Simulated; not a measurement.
Timings for C5H8AlN: MP2 and CCSD(T)

C5H8AlN has 15 atoms, and is taken here as neutral and with spin multiplicity 1. A run at the CCSD(T)/def2-SVP level (142 basis functions) needed 86 s, on 2 threads of an AMD EPYC (Zen 3). Every run below took under five minutes.

Neighbour distances include: Al–C 1.95 to 2.25 Å, C–N 1.17 Å, C–C 1.39 to 1.43 Å, Al–H 1.58 Å. Single points, computed with an electronic-structure code. Hardware for each run: 2 threads of an AMD EPYC (Zen 3).

Method   Basis                       Energy (hartree)  Correlation energy (hartree)  Wall time  Notes
MP2      def2-TZVPP (340 functions)  −491.52563        −1.09592                      38 s       11 frozen orbitals
CCSD(T)  def2-SVP (142 functions)    −491.06006        −0.99472                      86 s       11 frozen orbitals

No ratio is drawn from the two times, since the runs differ in settings.

The CCSD(T)/def2-SVP run was launched with:
    dft run input.yaml --threads 2 --pin off --max-ram 5220MiB --events-out events.jsonl --progress --plain --runs-dir runs

Each time is the wall time of a single run on a host shared with other jobs, which makes it rough. The program was a development build of December 2026, and later builds may differ in speed. Unless noted, its times include a search for a lower state from other starts. The results hold for the settings shown, and need not be converged.
